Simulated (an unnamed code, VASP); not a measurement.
# Ca5Mg: results and run times by method

The system is a crystal of composition Ca5Mg. A run at the r²SCAN level (6 atoms, 4×6×6 k mesh) finished in 65 min in VASP, with 1 MPI rank on an AMD EPYC (Zen 5).

Starting cell: 6 atoms, space group Amm2, edges of 6.188, 9.905 and 9.905 Å, angles of 23°, 90° and 90°, 39.50 Å³ per atom. Relaxation of cell and atoms, run with the unnamed code. Further output: fields on a grid. Settings: plane waves to 420 eV with PAW; a 6×10×10 k mesh; no spin polarisation; PBE on 4 threads of an Intel Xeon Platinum 8375C (Ice Lake). Result: relaxed volume 38.28 Å³/atom, no gap.

The cell is the same as at the start above. Single point with forces and stress, computed with VASP 6.6.1. Settings: plane waves to 660 eV with PAW (Ca_sv, Mg); a 4×6×6 k mesh; no spin polarisation. r²SCAN took 65 min with 1 MPI rank on an AMD EPYC (Zen 5). Result: no gap, pressure 0.0 GPa, largest force 0.063 eV/Å.

The time of r²SCAN includes a first step with PBE, which took 13 min.

Each step of the r²SCAN run was launched with `mpirun -np 1 vasp_std > vasp.out`.

Each time is the wall time of a single run on a host shared with other jobs, which makes it rough. The unnamed code was a development build of December 2026. Results belong to these settings; their convergence is not shown here.
